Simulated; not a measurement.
# C7H6BP at 3 levels of theory: results, times and hardware

C7H6BP (SMILES Bc1ccc(C#C)pc1) has 15 atoms, and is taken here as neutral and with spin multiplicity 1. A run at the CCSD(T)/def2-SVP level (160 basis functions) took 1.8 min, on 2 threads of an Arm Neoverse V2. Every run below took under five minutes.

Neighbour distances include: C–P 1.74 to 1.78 Å, C–C 1.22 to 1.43 Å, B–C 1.55 Å, C–H 1.07 to 1.10 Å. Single points, run with an electronic-structure code. Hardware for each run: 2 threads of an Arm Neoverse V2.

| Method | Basis | Energy (hartree) | Correlation energy (hartree) | Wall time | Notes |
| --- | --- | --- | --- | --- | --- |
| MP2 | def2-TZVPP (374 functions) | −635.33168 | −1.32373 | 32 s | 13 frozen orbitals |
| CCSD(T) | def2-SVP (160 functions) | −634.76850 | −1.19821 | 1.8 min | 13 frozen orbitals |

No ratio is drawn from the two times, since the runs differ in settings.

Another geometry was used too. Neighbour distances include: C–P 1.73 to 1.76 Å, C–C 1.20 to 1.41 Å, B–C 1.55 Å, C–H 1.05 to 1.08 Å. Single point, run with an electronic-structure code. Settings: def2-SVP (160 functions); no search from other starts. r²SCAN-D4 took 5.1 s on 2 threads of an Arm Neoverse V2. Result: energy −635.92834 hartree, HOMO–LUMO gap 3.16 eV.

The CCSD(T)/def2-SVP run was launched with `dft run input.yaml --threads 2 --pin off --max-ram 5220MiB --events-out events.jsonl --progress --plain --runs-dir runs`.

Times are wall-clock times, each measured once on a host shared with other jobs, which makes it rough. The program was a development build of December 2026, and later builds may differ in speed. Unless noted, its times include a search for a lower state from other starts. Results belong to these settings; their convergence is not shown here.
